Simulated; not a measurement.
# C2H6AsCu: results and run times by method

C2H6AsCu has 10 atoms, and is taken here as neutral and with spin multiplicity 3, which need not be its ground state. A run at the RPA@PBE/def2-TZVP level (191 basis functions) needed 8.0 s, on 4 threads of an Arm Neoverse V2, building on an earlier run. Every run below took under a minute.

Neighbour distances include: Cu–As 2.43 Å, Cu–C 1.97 Å, C–C 1.33 Å, As–H 1.52 Å. Single points, run with an electronic-structure code. Settings: unrestricted; no search from other starts. Each run used 4 threads of an Arm Neoverse V2.

| Method | Basis | Energy (hartree) | Correlation energy (hartree) | Wall time | Notes |
| --- | --- | --- | --- | --- | --- |
| BLYP-D4 | def2-TZVP (191 functions) | −3956.24166 | – | 4.4 s | started from an earlier run |
| PBE-D4 | def2-TZVP (191 functions) | −3955.43966 | – | 4.0 s | started from an earlier run |
| r²SCAN-D4 | def2-TZVP (191 functions) | −3956.05478 | – | 11 s | started from an earlier run |
| HF | 6-31G (84 functions) | −3951.58434 | – | 1.8 s |  |
| CAM-B3LYP-D4 | def2-TZVP (191 functions) | −3956.29126 | – | 10 s | started from an earlier run |
| PBE0-D4 | def2-TZVP (191 functions) | −3955.50155 | – | 8.0 s | started from an earlier run |
| ωB97M-V | def2-TZVP (191 functions) | −3955.83344 | – | 24 s | started from an earlier run |
| B2PLYP | def2-TZVP (191 functions) | −3955.34232 | – | 12 s | 20 frozen orbitals; started from an earlier run |
| RPA@PBE | def2-TZVP (191 functions) | −3953.68450 | −1.54692 | 8.0 s | 20 frozen orbitals; started from an earlier run |

No ratio to PBE-D4/def2-TZVP is drawn for the higher levels, because of a start from an earlier run.

The RPA@PBE/def2-TZVP run was launched with `dft run in.yaml --threads 4 --pin off --events-out ev --progress --plain --max-ram 3916MiB`.

Each time is the wall time of a single run on a shared host, where other jobs can slow it. The times of the program are those of a development build of December 2026. Results belong to these settings; their convergence is not shown here.
